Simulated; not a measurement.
# The cost of calculations on ReH9

ReH9 has 10 atoms, and is taken here with a charge of −2 and with spin multiplicity 3, which need not be its ground state. A run at the PBE0-D4/def2-TZVPD level (124 basis functions) needed 13 s, on 4 threads of an Arm Neoverse V1. Every run below took under a minute.

Neighbour distances: Re–H 1.69 to 1.73 Å. Single points, run with an electronic-structure code. Settings: def2-TZVPD (124 functions); unrestricted; no search from other starts; core potential. Each one ran with 4 threads of an Arm Neoverse V1.
- PBE-D4 (started from an earlier run): 12 s; energy −83.49132 hartree
- r²SCAN-D4 (started from an earlier run): 21 s; energy −83.48107 hartree
- PBE0-D4: 13 s; energy −83.42294 hartree

No ratio to PBE-D4 is drawn for r²SCAN-D4 or PBE0-D4, because of different settings or a start from an earlier run. The highest filled level lies above zero in at least one run, where the extra charge is then held only by the finite basis.

The PBE0-D4 run was launched with `dft run in.yaml --threads 4 --pin off --events-out ev --progress --plain --max-ram 3916MiB`.

Times are wall-clock times, each measured once on a shared host, where other jobs can slow it. The program was a development build of December 2026, and later builds may differ in speed. Results belong to these settings; their convergence is not shown here.
